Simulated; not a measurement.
How long does CCSDT(Q) take for CH2Ti?

CH2Ti has 4 atoms, and is taken here with a charge of +1 and with spin multiplicity 2. A run at the CCSDT(Q)/def2-TZVPP level (123 basis functions) finished in 86 s, on one NVIDIA H100 GPU and 2 threads of an AMD EPYC 7R13 (Zen 3). Every run below took under five minutes.

Neighbour distances: Ti–C 1.86 Å, C–H 1.09 Å. Single points, computed with an electronic-structure code.

Method         Basis                       Energy (hartree)  Correlation energy (hartree)  Wall time  Hardware                                            Notes
PBE            def2-TZVPP (123 functions)  −888.13325        –                             13 s       1 × NVIDIA H100 + 2 threads, AMD EPYC 7R13 (Zen 3)  unrestricted
r²SCAN         def2-TZVPP (123 functions)  −888.35278        –                             23 s       1 × NVIDIA H100 + 2 threads, AMD EPYC 7R13 (Zen 3)  unrestricted
HF             def2-TZVPP (123 functions)  −887.16477        –                             65 s       1 thread, AMD EPYC 7R13 (Zen 3)                     unrestricted
B3LYP          def2-TZVPP (123 functions)  −888.42694        –                             13 s       1 × NVIDIA H100 + 2 threads, AMD EPYC 7R13 (Zen 3)  unrestricted
PBE0           def2-TZVPP (123 functions)  −888.15565        –                             17 s       1 × NVIDIA H100 + 2 threads, AMD EPYC 7R13 (Zen 3)  unrestricted
ωB97M-V        def2-TZVPP (123 functions)  −888.32417        –                             11 s       1 × NVIDIA H100 + 2 threads, AMD EPYC 7R13 (Zen 3)  unrestricted
B2PLYP         def2-TZVPP (123 functions)  −888.11335        –                             17 s       1 × NVIDIA H100 + 2 threads, AMD EPYC 7R13 (Zen 3)  10 frozen orbitals; unrestricted
MP2            6-31G (42 functions)        −887.29161        −0.22549                      9.0 s      1 thread, Arm Neoverse V1                           no frozen orbitals; unrestricted
RPA@PBE        def2-TZVPP (123 functions)  −887.54477        −0.47565                      12 s       1 × NVIDIA H100 + 2 threads, AMD EPYC 7R13 (Zen 3)  10 frozen orbitals; unrestricted
MRCISD+Q(9,9)  def2-SVP (55 functions)     −887.21400        –                             35 s       1 thread, Arm Neoverse V1                           frozen core; restricted open-shell
CCSD(T)        def2-TZVPP (123 functions)  −887.41004        −0.30224                      40 s       1 × NVIDIA H100 + 2 threads, AMD EPYC 7R13 (Zen 3)  10 frozen orbitals; restricted open-shell
CCSDT(Q)       def2-TZVPP (123 functions)  −887.41333        −0.30552                      86 s       1 × NVIDIA H100 + 2 threads, AMD EPYC 7R13 (Zen 3)  10 frozen orbitals; restricted open-shell

No ratio to PBE/def2-TZVPP is drawn for the higher levels, because of different hardware or settings or searches for a lower state. ⟨S²⟩ of the unrestricted determinant reaches 1.60, against 0.75 for a pure spin state. CCSDT(Q)/def2-TZVPP lies 3.29 millihartree below CCSD(T)/def2-TZVPP. The T1 diagnostic reaches 0.056, so coupled cluster is less dependable here than usual.

The CCSDT(Q)/def2-TZVPP run was launched with:
    dft run in.yaml --threads 2 --pin off --events-out ev --progress --plain --max-ram 24576MiB --backend cuda --devices 0, --max-vram 18GiB

Each time is the wall time of a single run on a shared host, where other jobs can slow it. Other jobs may have used the GPU too. The times of the program are those of a development build of December 2026. Unless noted, its times include a search for a lower state from other starts. The results hold for the settings shown, and need not be converged.
